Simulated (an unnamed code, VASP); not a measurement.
How long does HSE06 take for Ga16Sb7As9?

The system is an interface cell of composition Ga16Sb7As9. A run at the HSE06 level (32 atoms, 4×4×1 k mesh) finished in 88 s in the unnamed code, on one NVIDIA H100 GPU and 4 threads of an AMD EPYC 7R13 (Zen 3).

Cell: 32 atoms, edges of 4.323, 4.323 and 44.800 Å, angles of 90°. Single points with forces, populations and analysis of states, run with the unnamed code. Settings: a 4×4×1 k mesh; no spin polarisation. Each run used one NVIDIA H100 GPU and 4 threads of an AMD EPYC 7R13 (Zen 3).

Method  Basis        Gap (eV)  Largest force (eV/Å)  Wall time  Notes
r²SCAN  PAW, 500 eV  0.09      0.014                 5.6 s      also fields on a grid
HSE06   PAW, 420 eV  0.39      0.033                 88 s

No cost ratio is given, since the runs differ in settings.

Another structure of this composition: 32 atoms, edges of 4.002, 4.002 and 48.210 Å, angles of 90°. Single point with forces, stress and fields on a grid, run with VASP 6.6.1. Settings: plane waves to 400 eV with PAW (As, Ga_d, Sb); a 6×6×1 k mesh; no spin polarisation; PBEsol. Result: no gap, largest force 0.014 eV/Å.

The HSE06 run was launched with:
    dft run in.yaml --threads 4 --pin off --max-ram 42750MiB --runs-dir r --events-out ev --progress --plain --backend cuda --devices 0, --max-vram 37GiB

Each time is the wall time of a single run on a shared host, where other jobs can slow it. Other jobs may have used the GPU too. The unnamed code was a development build of December 2026, and later builds may differ in speed. Gaps lie between the cell's highest filled and lowest empty level on the k mesh. Results belong to these settings; their convergence is not shown here.
